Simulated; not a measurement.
The cost of calculations on C2H5NO2Si

C2H5NO2Si has 11 atoms, and is taken here as neutral and with spin multiplicity 1. A run at the CCSD(T)/def2-TZVPP level (267 basis functions) took 3.8 min, on 4 threads of an Arm Neoverse V2.

Neighbour distances include: Si–O 1.62 to 1.72 Å, Si–N 1.76 Å, Si–C 1.84 to 2.04 Å, C–O 1.37 Å. Single points, run with an electronic-structure code. Hardware for each run: 4 threads of an Arm Neoverse V2.

Method        Basis                       Energy (hartree)  Correlation energy (hartree)  HOMO–LUMO gap (eV)  Dipole (D)  Wall time  Notes
LDA           def2-TZVPP (267 functions)  −570.74433        –                             4.83                –           1.9 s
BLYP-D4       def2-TZVPP (267 functions)  −574.07912        –                             4.94                –           2.4 s
B97M-V        def2-TZVPP (267 functions)  −574.01285        –                             5.71                –           10 s
r²SCAN-D4     def2-TZVPP (267 functions)  −573.96699        –                             5.52                3.14        5.5 s      also forces
CAM-B3LYP-D4  def2-TZVPP (267 functions)  −574.03731        –                             10.09               –           3.9 s
HSE06-D4      def2-TZVPP (267 functions)  −573.68428        –                             6.75                –           3.8 s
PBE0-D4       def2-TZVPP (267 functions)  −573.70490        –                             7.54                –           3.4 s
B2PLYP        def2-TZVPP (267 functions)  −573.81222        –                             –                   –           6.5 s      10 frozen orbitals
MP2           def2-QZVPP (505 functions)  −573.19628        −1.19149                      –                   –           27 s       10 frozen orbitals
RPA@PBE       def2-TZVPP (267 functions)  −573.64823        −1.73873                      –                   –           7.0 s      10 frozen orbitals
CCSD(T)       def2-TZVPP (267 functions)  −573.16178        −1.17981                      –                   –           3.8 min    10 frozen orbitals

At the same numerical settings on the same kind of machine, B2PLYP/def2-TZVPP took about 3.5 times as long as LDA/def2-TZVPP, RPA@PBE/def2-TZVPP about 3.7 times and CCSD(T)/def2-TZVPP about 120 times. No ratio to LDA/def2-TZVPP is drawn for r²SCAN-D4/def2-TZVPP or MP2/def2-QZVPP, since the runs differ in settings.

The CCSD(T)/def2-TZVPP run was launched with:
    dft run in.yaml --threads 4 --pin off --events-out ev --progress --plain --max-ram 10444MiB

Times are wall-clock times, each measured once on a host shared with other jobs, which makes it rough. The program was a development build of December 2026, and later builds may differ in speed. Unless noted, its times include a search for a lower state from other starts. Results belong to these settings; their convergence is not shown here.
